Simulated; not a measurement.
# How long does MP2 take for Ga12N12?

Ga12N12 has 24 atoms, and is taken here as neutral and with spin multiplicity 1. A run at the MP2/def2-SVP level (552 basis functions) finished in 9.5 s, on one NVIDIA H100 GPU and 4 threads of an AMD EPYC 7R13 (Zen 3), building on an earlier run. Every run below took under a minute.

Neighbour distances: Ga–Ga 2.58 to 3.05 Å, Ga–N 1.88 to 2.02 Å. Single points, computed with an electronic-structure code. Settings: no search from other starts; started from an earlier run. Each run used one NVIDIA H100 GPU and 4 threads of an AMD EPYC 7R13 (Zen 3).

| Method | Basis | Energy (hartree) | Correlation energy (hartree) | HOMO–LUMO gap (eV) | Wall time | Notes |
| --- | --- | --- | --- | --- | --- | --- |
| PBE-D4 | def2-TZVP (948 functions) | −23751.81510 | – | 0.94 | 12 s | density fitting; also forces |
| r²SCAN-D4 | def2-TZVP (948 functions) | −23755.51394 | – | 1.26 | 9.0 s | density fitting |
| PBE0-D4 | def2-TZVP (948 functions) | −23752.21167 | – | 2.82 | 17 s | density fitting |
| r²SCAN0-D4 | def2-TZVP (948 functions) | −23755.05206 | – | 3.04 | 11 s | density fitting |
| MP2 | def2-SVP (552 functions) | −23733.63504 | −4.59464 | – | 9.5 s | 120 frozen orbitals |

No ratio to PBE-D4/def2-TZVP is drawn for the higher levels, since the runs differ in settings.

The MP2/def2-SVP run was launched with `dft run in.yaml --threads 4 --pin off --events-out ev --progress --plain --max-ram 66560MiB --backend cuda --devices 0, --max-vram 37GiB`.

Each time is the wall time of a single run on a shared host, where other jobs can slow it. Other jobs may have used the GPU too. The program was a development build of December 2026, and later builds may differ in speed. Results belong to these settings; their convergence is not shown here.
